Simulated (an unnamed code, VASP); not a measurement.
# How long does HSE06 take for SiC?

The system is a periodic cell of composition SiC. A run at the HSE06 level (64 atoms, 1×1×1 k mesh) needed 3.5 min in VASP, on one NVIDIA H100 GPU and 1 MPI rank on an AMD EPYC 7R13 (Zen 3).

Cell: 64 atoms, space group P1, edges of 8.714 Å, angles of 90°, 10.34 Å³ per atom. Single points with forces, populations and analysis of states, computed with the unnamed code. Settings: a 1×1×1 k mesh; no spin polarisation. Each run used 7 threads of an Arm Neoverse V2.
- PBEsol (plane waves to 420 eV with PAW; also stress): gap 0.25 eV, largest force 24.634 eV/Å
- r²SCAN (plane waves to 500 eV with PAW): gap 0.31 eV, largest force 25.025 eV/Å

The forces show that the atoms are well away from equilibrium.

The cell is the same as above. Single point with forces and stress, run with VASP 6.6.1. Settings: plane waves to 520 eV with PAW (C, Si); a 1×1×1 k mesh; no spin polarisation. HSE06 (PRECFOCK = Fast) took 3.5 min on one NVIDIA H100 GPU and 1 MPI rank on an AMD EPYC 7R13 (Zen 3). Result: gap 0.72 eV, pressure 19.5 GPa, largest force 24.921 eV/Å.

The forces show that the atoms are well away from equilibrium. The time of HSE06 includes a first step with PBE, which took 81 s. A busy host probably lengthened the run of HSE06.

Each step of the HSE06 run was launched with `mpirun -np 1 vasp_gam > vasp.out`.

Times are wall-clock times, each measured once on a shared host, where other jobs can slow it. Other jobs may have used the GPU too. Gaps are read on the k mesh, which can miss the band edges. The 1×1×1 mesh is coarse, and a denser one would cost more. Results belong to these settings; their convergence is not shown here.
